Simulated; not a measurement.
# CH6BSb: results and run times by method

CH6BSb (SMILES [BH2][SbH][CH3]) has 9 atoms, and is taken here as neutral and with spin multiplicity 3, which need not be its ground state. A run at the B2PLYP/def2-TZVP level (148 basis functions) needed 11 s, on 2 threads of an Intel Xeon 6975P-C (Granite Rapids). Every run below took under a minute.

Neighbour distances include: C–Sb 2.16 Å, B–Sb 2.20 Å, Sb–H 1.70 Å, C–H 1.09 Å. Single points, computed with an electronic-structure code. Settings: unrestricted; core potential. Each run used 2 threads of an Intel Xeon 6975P-C (Granite Rapids).
- B97 (def2-mTZVP, 92 functions): 15 s; energy −306.69160 hartree
- PBE0-D3(BJ) (def2-mTZVPP, 104 functions): 1.6 s; energy −306.60891 hartree
- B2PLYP (def2-TZVP, 148 functions; 6 frozen orbitals; also forces): 11 s; energy −306.40417 hartree

No ratio to B97/def2-mTZVP is drawn for B2PLYP/def2-TZVP, since the runs differ in settings.

The B2PLYP/def2-TZVP run was launched with `dft run in.yaml --threads 2 --pin off --events-out ev --progress --plain --max-ram 4352MiB`.

Times are wall-clock times, each measured once on a shared host, where other jobs can slow it. The program was a development build of December 2026, and later builds may differ in speed. Unless noted, its times include a search for a lower state from other starts. The results hold for the settings shown, and need not be converged.
